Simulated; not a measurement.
# Sr2O3: results and run times by method

Sr2O3 has 5 atoms, and is taken here as neutral and with spin multiplicity 1. A run at the CCSD(T)/def2-TZVPP level (173 basis functions) needed 28 s, on 4 threads of an Arm Neoverse V2, building on an earlier run.

Neighbour distances: Sr–Sr 3.55 Å, Sr–O 2.40 to 2.87 Å, O–O 1.45 Å. Single points, computed with an electronic-structure code. Settings: no search from other starts; core potential; started from an earlier run. Each one ran with 4 threads of an Arm Neoverse V2.

| Method | Basis | Energy (hartree) | Correlation energy (hartree) | HOMO–LUMO gap (eV) | Dipole (D) | Wall time | Notes |
| --- | --- | --- | --- | --- | --- | --- | --- |
| PBE-D4 | def2-TZVP (159 functions) | −286.92203 | – | 0.67 | 0.87 | 1.6 s | also forces |
| r²SCAN-D4 | def2-TZVP (159 functions) | −287.04897 | – | 0.71 | – | 3.2 s |  |
| HSE06-D4 | def2-TZVP (159 functions) | −286.86309 | – | 0.81 | – | 1.8 s |  |
| PBE0-D4 | def2-TZVP (159 functions) | −286.87378 | – | 1.40 | – | 1.9 s |  |
| PBE-QIDH | def2-TZVP (159 functions) | −286.71775 | – | – | – | 3.2 s | 3 frozen orbitals |
| CCSD(T) | def2-TZVPP (173 functions) | −286.51323 | −1.22192 | – | – | 28 s | 3 frozen orbitals |

No ratio to PBE-D4/def2-TZVP is drawn for the higher levels, since the runs differ in settings.

The CCSD(T)/def2-TZVPP run was launched with `dft run in.yaml --threads 4 --pin off --events-out ev --progress --plain --max-ram 3916MiB`.

Times are wall-clock times, each measured once on a host shared with other jobs, which makes it rough. The times of the program are those of a development build of December 2026. The results hold for the settings shown, and need not be converged.
